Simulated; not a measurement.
# Timings for CH3OS: PBE, CCSD(T) and more

CH3OS has 6 atoms, and is taken here as neutral and with spin multiplicity 2. A run at the CCSD(T)/def2-TZVPP level (146 basis functions) needed 50 s, on 2 threads of an Arm Neoverse V2. Every run below took under a minute.

Neighbour distances: C–S 1.77 Å, C–O 1.19 Å, S–H 1.34 Å, C–H 1.11 Å. No bond of normal length joins CH2OS and H, which come within 2.93 Å. Single points, run with an electronic-structure code. Settings: def2-TZVPP (146 functions); unrestricted. Each run used 2 threads of an Arm Neoverse V2.
- PBE-D4: 2.0 s; energy −512.98652 hartree
- r²SCAN-D4: 3.7 s; energy −513.19246 hartree
- B3LYP-D4: 2.3 s; energy −513.30437 hartree
- PBE0-D4: 2.5 s; energy −513.01411 hartree
- ωB97M-V: 8.5 s; energy −513.20966 hartree
- CCSD(T) (7 frozen orbitals): 50 s; energy −512.58924 hartree, correlation energy −0.61434 hartree

No ratio to PBE-D4 is drawn for the higher levels, because of different settings or searches for a lower state.

The CCSD(T) run was launched with `dft run in.yaml --threads 2 --pin off --events-out ev --progress --plain --max-ram 4352MiB`.

Times are wall-clock times, each measured once on a host shared with other jobs, which makes it rough. The program was a development build of December 2026, and later builds may differ in speed. Unless noted, its times include a search for a lower state from other starts. Results belong to these settings; their convergence is not shown here.
